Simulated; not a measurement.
# Timings for CH5OPSiTe: BLYP, CCSD(T) and more

CH5OPSiTe has 10 atoms, and is taken here as neutral and with spin multiplicity 1. A run at the CCSD(T)/def2-TZVPP level (266 basis functions) took 5.4 min, on 4 threads of an Arm Neoverse V1.

Neighbour distances include: P–Te 2.50 Å, Si–Te 2.95 Å, C–Te 2.17 Å, Si–P 2.28 Å. Single points, computed with an electronic-structure code. Settings: core potential. Each run used 4 threads of an Arm Neoverse V1.

| Method | Basis | Energy (hartree) | Correlation energy (hartree) | HOMO–LUMO gap (eV) | Dipole (D) | Wall time | Notes |
| --- | --- | --- | --- | --- | --- | --- | --- |
| BLYP-D4 | def2-TZVPP (266 functions) | −1015.24496 | – | 3.14 | – | 2.8 s |  |
| revPBE-D4 | def2-TZVPP (266 functions) | −1015.23052 | – | 3.22 | – | 2.7 s |  |
| B97M-V | def2-TZVPP (266 functions) | −1015.11907 | – | 3.59 | – | 12 s |  |
| r²SCAN-D4 | def2-TZVPP (266 functions) | −1015.30871 | – | 3.57 | 0.85 | 6.5 s | also forces |
| CAM-B3LYP-D4 | def2-TZVPP (266 functions) | −1015.27784 | – | 7.11 | – | 5.5 s |  |
| HSE06-D4 | def2-TZVPP (266 functions) | −1014.93583 | – | 4.19 | – | 4.9 s |  |
| PBE0-D4 | def2-TZVPP (266 functions) | −1014.95703 | – | 4.95 | – | 4.5 s |  |
| PBE-QIDH | def2-TZVPP (266 functions) | −1014.59415 | – | – | – | 8.5 s | 16 frozen orbitals |
| MP2 | def2-QZVPP (486 functions) | −1013.79477 | −1.36046 | – | – | 29 s | 16 frozen orbitals |
| RPA@PBE | def2-TZVPP (266 functions) | −1014.05828 | −1.72241 | – | – | 7.5 s | 16 frozen orbitals |
| CCSD(T) | def2-TZVPP (266 functions) | −1013.60949 | −1.20148 | – | – | 5.4 min | 16 frozen orbitals |

With matching settings and hardware, PBE-QIDH/def2-TZVPP took about 3.1 times as long as BLYP-D4/def2-TZVPP, RPA@PBE/def2-TZVPP about 2.7 times and CCSD(T)/def2-TZVPP about 120 times. No ratio to BLYP-D4/def2-TZVPP is drawn for r²SCAN-D4/def2-TZVPP or MP2/def2-QZVPP, since the runs differ in settings.

The CCSD(T)/def2-TZVPP run was launched with `dft run in.yaml --threads 4 --pin off --events-out ev --progress --plain --max-ram 10444MiB`.

Times are wall-clock times, each measured once on a shared host, where other jobs can slow it. The times of the program are those of a development build of December 2026. Unless noted, its times include a search for a lower state from other starts. The results hold for the settings shown, and need not be converged.
